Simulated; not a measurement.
# What PBEsol and HSE06 cost for Li32S15O

The system is a periodic cell of composition Li32S15O. A run at the HSE06 level (96 atoms, 1×1×1 k mesh) needed 4.0 min, on 7 threads of an Arm Neoverse V2. Every run below took under five minutes.

Cell: 96 atoms, space group C2/m, edges of 11.208 Å, angles of 90°, 14.66 Å³ per atom. Single point with forces, populations and analysis of states, computed with an electronic-structure code. Settings: plane waves to 420 eV with PAW; a 1×1×1 k mesh; no spin polarisation. HSE06 took 4.0 min on 7 threads of an Arm Neoverse V2. Result: gap 4.30 eV, largest force 0.061 eV/Å.

Starting cell: 96 atoms, edges of 11.185 Å, angles of 90°, 14.57 Å³ per atom. Relaxation of the atoms and part of the cell, computed with an electronic-structure code. Further output: populations. Settings: plane waves to 420 eV with PAW; a 1×1×1 shifted k mesh; no spin polarisation; symmetry off. PBEsol took 2.6 min on 7 threads of an Arm Neoverse V2. Result: relaxed volume 14.66 Å³/atom, gap 3.72 eV.

The HSE06 run was launched with `dft run in.yaml --threads 7 --pin off --max-ram 13300MiB --runs-dir r --events-out ev --progress --plain`.

Each time is the wall time of a single run on a host shared with other jobs, which makes it rough. The times of the program are those of a development build of December 2026. Gaps are read on the k mesh, which can miss the band edges. The results hold for the settings shown, and need not be converged.
